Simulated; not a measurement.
Timings for AuAsI6: PBEsol and r²SCAN

The system is a crystal of composition AuAsI6. A relaxation of cell and atoms at the r²SCAN+rVV10 level (8 atoms, 6×6×2 k mesh) took 6.3 min, on 4 threads of an AMD EPYC (Zen 3).

Starting cell: 8 atoms, space group P4/mmm, edges of 4.905, 4.905 and 10.038 Å, angles of 90°, 30.19 Å³ per atom. Relaxation of cell and atoms, computed with an electronic-structure code. Settings: plane waves to 500 eV with PAW; a 6×6×2 k mesh; no spin polarisation. r²SCAN+rVV10 took 6.3 min on 4 threads of an AMD EPYC (Zen 3). Result: relaxed volume 32.25 Å³/atom, no gap.

Starting cell: 8 atoms, space group P4/mmm, edges of 5.648, 5.648 and 11.139 Å, angles of 90°, 44.42 Å³ per atom. Relaxation of cell and atoms, computed with an electronic-structure code. Settings: plane waves to 420 eV with PAW; a 4×4×2 k mesh; no spin polarisation. PBEsol took 1.9 min on 4 threads of an AMD EPYC (Zen 3). Result: relaxed volume 30.19 Å³/atom, no gap.

The r²SCAN+rVV10 run was launched with:
    dft run input.yaml --threads 4 --pin off --max-ram 4608MiB --backend cpu --events-out ev --progress --plain --runs-dir out

Each time is the wall time of a single run on a shared host, where other jobs can slow it. The times of the program are those of a development build of December 2026. The results hold for the settings shown, and need not be converged.
